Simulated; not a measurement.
# Timings for Al8Sb7I3: PBE, PBE0 and more

Al8Sb7I3 has 18 atoms, and is taken here as neutral and with spin multiplicity 3, which need not be its ground state. A run at the PBE0-D4/def2-TZVP level (796 basis functions) took 40 s, on one NVIDIA H100 GPU and 2 threads of an AMD EPYC 7R13 (Zen 3).

Neighbour distances: Sb–Sb 2.94 Å, Al–I 2.51 to 2.53 Å, Al–Sb 2.58 to 2.93 Å, Al–Al 2.76 to 2.97 Å. Single points, computed with an electronic-structure code. Settings: unrestricted; no search from other starts; density fitting; core potential. Each run used one NVIDIA H100 GPU and 2 threads of an AMD EPYC 7R13 (Zen 3).

| Method | Basis | Energy (hartree) | Dipole (D) | Wall time | Notes |
| --- | --- | --- | --- | --- | --- |
| PBE-D4 | def2-TZVP (796 functions) | −4514.17645 | – | 24 s | started from an earlier run |
| B3LYP5 | def2-SVP (404 functions) | −4514.00953 | 2.25 | 24 s | also forces |
| PBE0-D4 | def2-TZVP (796 functions) | −4514.48992 | – | 40 s |  |

No ratio to PBE-D4/def2-TZVP is drawn for B3LYP5/def2-SVP or PBE0-D4/def2-TZVP, since the runs differ in settings.

The PBE0-D4/def2-TZVP run was launched with `dft run in.yaml --threads 2 --pin off --events-out ev --progress --plain --max-ram 32768MiB --backend cuda --devices 0, --max-vram 18GiB`.

Times are wall-clock times, each measured once on a shared host, where other jobs can slow it. Other jobs may have used the GPU too. The times of the program are those of a development build of December 2026. The results hold for the settings shown, and need not be converged.
